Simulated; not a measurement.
# How long does CCSD(T) take for AlSiH3Cl?

AlSiH3Cl (SMILES [SiH2-][AlH][Cl]) has 6 atoms, and is taken here with a charge of −1 and with spin multiplicity 1. A run at the CCSD(T)/def2-TZVPPD level (198 basis functions) took 43 s, on 2 threads of an Arm Neoverse V1. Every run below took under a minute.

Neighbour distances: Al–Cl 2.20 Å, Al–Si 2.38 Å, Si–H 1.52 to 1.53 Å, Al–H 1.62 Å. Single points, computed with an electronic-structure code. Settings: def2-TZVPPD (198 functions). Each one ran with 2 threads of an Arm Neoverse V1.
- PBE-D4: 2.7 s; energy −993.57540 hartree
- r²SCAN-D4: 6.0 s; energy −993.96303 hartree
- B3LYP-D4: 4.1 s; energy −994.12006 hartree
- PBE0-D4: 3.7 s; energy −993.66173 hartree, HOMO–LUMO gap 3.79 eV
- ωB97M-V: 14 s; energy −993.97555 hartree
- CCSD(T) (15 frozen orbitals): 43 s; energy −992.67167 hartree, correlation energy −0.48022 hartree

At the same numerical settings on the same kind of machine, r²SCAN-D4 took about 2.2 times as long as PBE-D4, ωB97M-V about 5.2 times and CCSD(T) about 16 times.

The CCSD(T) run was launched with `dft run in.yaml --threads 2 --pin off --events-out ev --progress --plain --max-ram 4352MiB`.

Times are wall-clock times, each measured once on a host shared with other jobs, which makes it rough. The program was a development build of December 2026, and later builds may differ in speed. Unless noted, its times include a search for a lower state from other starts. The results hold for the settings shown, and need not be converged.
